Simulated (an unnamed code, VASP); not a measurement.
# What PBEsol and HSE06 cost for Ta12N19

The system is a supercell of composition Ta12N19 with a charge of −1 per cell. A run at the HSE06 level (31 atoms, 1×1×1 shifted k mesh) took 1.8 min in the unnamed code, on 8 threads of an Arm Neoverse V1, building on an earlier run.

Cell: 31 atoms, edges of 5.462, 10.924 and 10.235 Å, angles of 90°, 90° and 138.4°, 13.07 Å³ per atom. Single points with forces, computed with the unnamed code. Settings: a 1×1×1 shifted k mesh; spin-polarised; total moment held. Hardware for each run: 8 threads of an Arm Neoverse V1.

| Method | Basis | Gap (eV) | Largest force (eV/Å) | Net moment (μB) | Wall time | Notes |
| --- | --- | --- | --- | --- | --- | --- |
| PBEsol | PAW (an earlier set), 550 eV | 0.03 | 0.017 | 2.00 | 9.6 s |  |
| r²SCAN | PAW (an earlier set), 500 eV | 0.17 | 0.344 | 2.00 | 20 s |  |
| HSE06 | PAW (an earlier set), 420 eV | 0.67 | 0.522 | 2.00 | 1.8 min | started from an earlier run; also populations, field gradients and analysis of states |

No ratio to PBEsol is drawn for r²SCAN or HSE06, since the runs differ in settings. At one k point in this cell, the results of HSE06 may be off.

Cell: 31 atoms, edges of 5.462, 10.924 and 10.235 Å, angles of 90°, 90° and 138.4°, 13.07 Å³ per atom. Its atoms' positions may differ from those above. Single points with forces and stress, computed with VASP 6.6.1. Settings: a 1×1×1 shifted k mesh; no spin polarisation; symmetry off.

| Method | Basis | Largest force (eV/Å) | Hardware | Notes |
| --- | --- | --- | --- | --- |
| PBEsol | PAW (N, Ta_pv), 520 eV | 0.080 | 1 MPI rank, AMD EPYC (Zen 5) |  |
| r²SCAN | PAW (N, Ta_pv), 580 eV | 0.302 | 1 MPI rank, Intel Xeon | also fields on a grid |
| HSE06 | PAW (N, Ta_pv), 520 eV | 0.368 | 1 MPI rank, Intel Xeon | PRECFOCK = Fast; also fields on a grid |

The HSE06 (unnamed code) run was launched with `dft run input.yaml --threads 8 --pin off --max-ram 19783MiB --backend cpu --events-out ev --progress --plain --runs-dir out`.

Each time is the wall time of a single run on a shared host, where other jobs can slow it. The times of the unnamed code are those of a development build of December 2026. With spin, its times can include a search for a lower state. Gaps lie between the cell's highest filled and lowest empty level on the k mesh. The 1×1×1 mesh is coarse, and a denser one would cost more. The results hold for the settings shown, and need not be converged.
